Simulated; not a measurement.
# The cost of calculations on Si2HOF

Si2HOF (SMILES O=[Si](F)[SiH]) has 5 atoms, and is taken here as neutral and with spin multiplicity 1. A run at the r²SCAN-D4/def2-SVP level (69 basis functions) needed 1.4 s, on 1 thread of an Intel Xeon at 2.7 GHz. Every run below took under ten seconds.

Neighbour distances: Si–Si 2.27 Å, Si–F 1.63 Å, Si–O 1.51 Å, Si–H 1.51 Å. Single points, computed with an electronic-structure code. Hardware for each run: 1 thread of an Intel Xeon at 2.7 GHz.
- r²SCAN-D4 (def2-SVP, 69 functions; no search from other starts): 1.4 s; energy −754.18225 hartree, HOMO–LUMO gap 1.63 eV
- HF (STO-3G, 29 functions): 0.18 s; energy −743.53462 hartree

No ratio is drawn from the two times, since the runs differ in settings.

The r²SCAN-D4/def2-SVP run was launched with `dft run input.yaml --threads 1 --pin off --max-ram 2610MiB --events-out events.jsonl --progress --plain --runs-dir runs`.

Times are wall-clock times, each measured once on a host shared with other jobs, which makes it rough. The program was a development build of December 2026, and later builds may differ in speed. Unless noted, its times include a search for a lower state from other starts. The results hold for the settings shown, and need not be converged.
